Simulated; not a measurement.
# The cost of calculations on Cs2Se

The system is a periodic cell of composition Cs2Se. A run at the r²SCAN level (3 atoms, 6×6×6 k mesh) needed 28 s, on 1 thread of an Arm Neoverse V2, building on an earlier run.

Cell: 3 atoms, edges of 6.006, 6.006 and 6.019 Å, angles of 119.8°, 119.8° and 60°, 51.32 Å³ per atom. Single points, computed with an electronic-structure code. Settings: a 6×6×6 k mesh; no spin polarisation. Each one ran with 1 thread of an Arm Neoverse V2.
- PBE (plane waves to 420 eV with PAW; started from an earlier run; also bands on a path): 34 s; gap 1.79 eV
- PBEsol (plane waves to 420 eV with PAW; also forces, stress, bands on a path, DOS, Bader charges, populations and fields on a grid): 64 s; gap 1.72 eV, pressure −0.9 GPa
- r²SCAN (plane waves to 500 eV with PAW; started from an earlier run; also analysis of states): 28 s; gap 2.12 eV

No ratio to PBE is drawn for r²SCAN, since the runs differ in settings.

The r²SCAN run was launched with `dft run input.yaml --threads 1 --pin off --max-ram 2560MiB --backend cpu --events-out ev --progress --plain --runs-dir out`.

Each time is the wall time of a single run on a shared host, where other jobs can slow it. The program was a development build of December 2026, and later builds may differ in speed. Gaps are read on the k mesh, which can miss the band edges. The results hold for the settings shown, and need not be converged.
